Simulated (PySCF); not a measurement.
# C4H5F3O: results and run times by method

C4H5F3O (SMILES COC=C(F)C(F)F) has 13 atoms, and is taken here as neutral and with spin multiplicity 1. An NMR calculation at the PBE0/pcSseg-1 level (161 basis functions) finished in 17 s in PySCF, on 1 thread of an Arm Neoverse V1.

Neighbour distances: C–F 1.36 Å, C–O 1.33 to 1.41 Å, C–C 1.34 to 1.50 Å, C–H 1.09 to 1.10 Å. NMR calculations with field gradients, computed with PySCF 2.14.0 (with in-house routines). Settings: pcSseg-1 (161 functions); density fitting. Each one ran with 1 thread of an Arm Neoverse V1.

| Method | Mean C shielding (ppm) | Mean H shielding (ppm) | HOMO–LUMO gap (eV) | Wall time |
| --- | --- | --- | --- | --- |
| PBE0 | 64.3 | 26.60 | 6.71 | 17 s |
| mPW1PW91 | 63.4 | 26.66 | 6.73 | 17 s |

No cost ratio is given, since the runs differ in settings.

Times are wall-clock times, each measured once on a shared host, where other jobs can slow it. The results hold for the settings shown, and need not be converged.
